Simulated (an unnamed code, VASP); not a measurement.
How long does r²SCAN take for USeO5?

The system is a crystal of composition USeO5. A run at the r²SCAN level (14 atoms, 5×3×4 k mesh) needed 3.0 min in the unnamed code, on 1 thread of an Arm Neoverse V1.

Starting cell: 14 atoms, space group P2_1/m, edges of 4.255, 9.278 and 5.408 Å, angles of 90°, 93.5° and 90°, 15.22 Å³ per atom. Relaxation of the atoms, computed with VASP 6.6.1. Settings: plane waves to 640 eV with PAW (O, Se, U); a 5×3×4 k mesh; no spin polarisation. PBE result: gap 1.99 eV.

Cell: 14 atoms, space group P2_1/m, edges of 4.255, 9.278 and 5.408 Å, angles of 90°, 93.5° and 90°, 15.22 Å³ per atom. Single point with forces, stress, populations and field gradients, run with the unnamed code. Settings: plane waves to 500 eV with PAW; a 5×3×4 k mesh; no spin polarisation. r²SCAN took 3.0 min on 1 thread of an Arm Neoverse V1. Result: gap 2.36 eV, pressure −2.5 GPa, largest force 0.819 eV/Å.

The forces show that the atoms are well away from equilibrium.

The r²SCAN run was launched with:
    dft run input.yaml --threads 1 --pin off --max-ram 3072MiB --backend cpu --events-out ev --progress --plain --runs-dir out

Each time is the wall time of a single run on a host shared with other jobs, which makes it rough. The times of the unnamed code are those of a development build of December 2026. Gaps are read on the k mesh, which can miss the band edges. Results belong to these settings; their convergence is not shown here.
